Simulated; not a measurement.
# CH3F4NbO at 2 levels of theory: results, times and hardware

CH3F4NbO has 10 atoms, and is taken here as neutral and with spin multiplicity 1. A run at the r²SCAN-D4/def2-SVP level (130 basis functions) needed 4.5 s, on 2 threads of an Arm Neoverse V1. Every run below took under ten seconds.

Neighbour distances include: Nb–F 1.78 to 1.81 Å, Nb–C 2.42 Å, C–O 1.34 Å, O–H 0.97 Å. Single points, computed with an electronic-structure code. Each one ran with 2 threads of an Arm Neoverse V1.

| Method | Basis | Energy (hartree) | HOMO–LUMO gap (eV) | Wall time | Notes |
| --- | --- | --- | --- | --- | --- |
| r²SCAN-D4 | def2-SVP (130 functions) | −571.09259 | 2.88 | 4.5 s | no search from other starts; core potential |
| HF | STO-3G (60 functions) | −4221.33673 | – | 0.66 s |  |

No ratio is drawn from the two times, since the runs differ in settings.

The r²SCAN-D4/def2-SVP run was launched with `dft run input.yaml --threads 2 --pin off --max-ram 6090MiB --events-out events.jsonl --progress --plain --runs-dir runs`.

Times are wall-clock times, each measured once on a host shared with other jobs, which makes it rough. The times of the program are those of a development build of December 2026. Unless noted, its times include a search for a lower state from other starts. Results belong to these settings; their convergence is not shown here.
